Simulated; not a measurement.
# How long does r²SCAN take for Si2NH4ICl?

Si2NH4ICl (SMILES N[SiH2][Si](Cl)I) has 9 atoms, and is taken here as neutral and with spin multiplicity 2. A run at the r²SCAN-D4/def2-SVP level (114 basis functions) needed 16 s, on 2 threads of an Intel Xeon at 2.5 GHz (Skylake/Cascade Lake).

Neighbour distances include: Si–I 2.52 Å, Si–Cl 2.06 Å, Si–Si 2.33 Å, Si–N 1.72 Å. Single points, run with an electronic-structure code. Settings: unrestricted. Each one ran with 2 threads of an Intel Xeon at 2.5 GHz (Skylake/Cascade Lake).

| Method | Basis | Energy (hartree) | Wall time | Notes |
| --- | --- | --- | --- | --- |
| r²SCAN-D4 | def2-SVP (114 functions) | −1393.75675 | 16 s | no search from other starts; core potential |
| HF | STO-3G (63 functions) | −7932.64080 | 7.7 s |  |

No ratio is drawn from the two times, since the runs differ in settings. A busy host probably lengthened the run of HF/STO-3G.

The r²SCAN-D4/def2-SVP run was launched with `dft run input.yaml --threads 2 --pin off --max-ram 4350MiB --events-out events.jsonl --progress --plain --runs-dir runs`.

Each time is the wall time of a single run on a host shared with other jobs, which makes it rough. The program was a development build of December 2026, and later builds may differ in speed. Unless noted, its times include a search for a lower state from other starts. The results hold for the settings shown, and need not be converged.
